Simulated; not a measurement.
# KGaSiHO at 2 levels of theory: results, times and hardware

KGaSiHO has 5 atoms, and is taken here with a charge of −1 and with spin multiplicity 3, which need not be its ground state. A run at the CCSD(T)/def2-SVPD level (120 basis functions) needed 67 s, on 2 threads of an Arm Neoverse V1. Every run below took under five minutes.

Neighbour distances include: Ga–Si 2.64 Å, Ga–O 1.91 Å, K–Si 3.41 Å, K–O 2.56 Å. Single points, computed with an electronic-structure code. Settings: unrestricted. Each run used 2 threads of an Arm Neoverse V1.

| Method | Basis | Energy (hartree) | Correlation energy (hartree) | Wall time | Notes |
| --- | --- | --- | --- | --- | --- |
| MP2 | def2-TZVPPD (195 functions) | −2887.60987 | −0.72463 | 26 s | 20 frozen orbitals |
| CCSD(T) | def2-SVPD (120 functions) | −2886.95646 | −0.58534 | 67 s | 20 frozen orbitals |

No cost ratio is given, since the runs differ in settings.

The CCSD(T)/def2-SVPD run was launched with `dft run input.yaml --threads 2 --pin off --max-ram 4350MiB --events-out events.jsonl --progress --plain --runs-dir runs`.

Each time is the wall time of a single run on a shared host, where other jobs can slow it. The program was a development build of December 2026, and later builds may differ in speed. Unless noted, its times include a search for a lower state from other starts. The results hold for the settings shown, and need not be converged.
